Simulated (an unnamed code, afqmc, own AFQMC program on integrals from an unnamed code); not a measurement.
# Timings for CH4Cl2SSi: PBE, CCSD(T) and more

CH4Cl2SSi has 9 atoms, and is taken here as neutral and with spin multiplicity 1. A run at the CCSD(T)/def2-QZVPP level (457 basis functions) finished in 20 s in the unnamed code, on one NVIDIA H100 GPU and 1 thread of an AMD EPYC 7R13 (Zen 3).

Neighbour distances include: Si–Cl 2.06 Å, Si–S 2.11 Å, C–S 1.82 Å, Si–H 1.48 Å. Single points, computed with the unnamed code. Each run used one NVIDIA H100 GPU and 1 thread of an AMD EPYC 7R13 (Zen 3).

| Method | Basis | Energy (hartree) | Correlation energy (hartree) | Wall time | Notes |
| --- | --- | --- | --- | --- | --- |
| PBE | def2-TZVP (203 functions) | −1648.04356 | – | 4.2 s | unrestricted |
| r²SCAN | def2-TZVP (203 functions) | −1648.66190 | – | 3.6 s | unrestricted |
| HF | def2-SVP (106 functions) | −1645.25461 | – | 1.5 s | unrestricted |
| B3LYP | def2-TZVP (203 functions) | −1648.86329 | – | 6.0 s | unrestricted |
| PBE0 | def2-TZVP (203 functions) | −1648.18697 | – | 3.8 s | unrestricted |
| ωB97M-V | def2-TZVP (203 functions) | −1648.68958 | – | 3.9 s | unrestricted |
| B2PLYP | def2-TZVP (203 functions) | −1648.24553 | – | 4.2 s | 21 frozen orbitals; unrestricted |
| CCSD(T) | def2-TZVPP (255 functions) | −1646.81473 | −0.95334 | 3.0 s | 21 frozen orbitals |
| CCSD(T) | def2-QZVPP (457 functions) | −1646.93824 | −1.02932 | 20 s | 21 frozen orbitals |

No ratio to PBE/def2-TZVP is drawn for the higher levels, because of different settings or searches for a lower state.

The geometry is the same as above. Single point, run with afqmc (an in-house AFQMC program). Settings: def2-SVP (106 functions); 32 correlated electrons; integrals made beforehand; AFQMC/CISD (phaseless, with the CISD trial state; statistical error 0.28 millihartree). Result: energy −1645.96739 hartree.

The CCSD(T)/def2-QZVPP run was launched with `dft run in.yaml --threads 1 --pin off --events-out ev --progress --plain --max-ram 24576MiB --backend cuda --devices 0, --max-vram 18GiB`.

Times are wall-clock times, each measured once on a shared host, where other jobs can slow it. Other jobs may have used the GPU too. The unnamed code was a development build of December 2026, and later builds may differ in speed. Unless noted, its times include a search for a lower state from other starts. Results belong to these settings; their convergence is not shown here.
